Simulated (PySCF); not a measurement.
# C4H6O at 9 levels of theory: results, times and hardware

C4H6O has 11 atoms, and is taken here with a charge of +1 and with spin multiplicity 2. A run at the B2PLYP/def2-SVP level (100 basis functions) took 68 s in PySCF, on 1 thread of an Arm Neoverse V2.

Neighbour distances: C–O 1.36 to 1.43 Å, C–C 1.32 to 1.54 Å, C–H 1.07 to 1.09 Å. Single points, computed with PySCF 2.14.0. Settings: unrestricted.

| Method | Basis | Energy (hartree) | Wall time | Hardware | Notes |
| --- | --- | --- | --- | --- | --- |
| PBE | def2-SVP (100 functions) | −230.46416 | 39 s | 1 thread, AMD EPYC 7R43 (Zen 3) |  |
| revPBE | def2-SVP (100 functions) | −230.68666 | 32 s | 1 thread, AMD EPYC 7R43 (Zen 3) |  |
| TPSS | def2-SVP (100 functions) | −230.79603 | 67 s | 1 thread, AMD EPYC 7R43 (Zen 3) |  |
| r²SCAN | def2-SVP (100 functions) | −230.61308 | 71 s | 1 thread, AMD EPYC 7R43 (Zen 3) |  |
| HF | 3-21G (57 functions) | −228.23506 | 0.99 s | 1 thread, Arm Neoverse V2 |  |
| B3LYP | def2-SVP (100 functions) | −230.74716 | 41 s | 1 thread, AMD EPYC 7R43 (Zen 3) |  |
| M06-2X | def2-SVP (100 functions) | −230.62978 | 92 s | 1 thread, AMD EPYC 7R43 (Zen 3) |  |
| PBE0 | def2-SVP (100 functions) | −230.48026 | 36 s | 1 thread, AMD EPYC 7R43 (Zen 3) |  |
| B2PLYP | def2-SVP (100 functions) | −230.49837 | 68 s | 1 thread, Arm Neoverse V2 | 5 frozen orbitals |

With matching settings and hardware, r²SCAN/def2-SVP took about 1.8 times as long as PBE/def2-SVP, and PBE0/def2-SVP about as long. No ratio to PBE/def2-SVP is drawn for B2PLYP/def2-SVP, since the runs differ in hardware.

The B2PLYP/def2-SVP run was launched with `OMP_NUM_THREADS=1 python run.py`.

Times are wall-clock times, each measured once on a shared host, where other jobs can slow it. The results hold for the settings shown, and need not be converged.
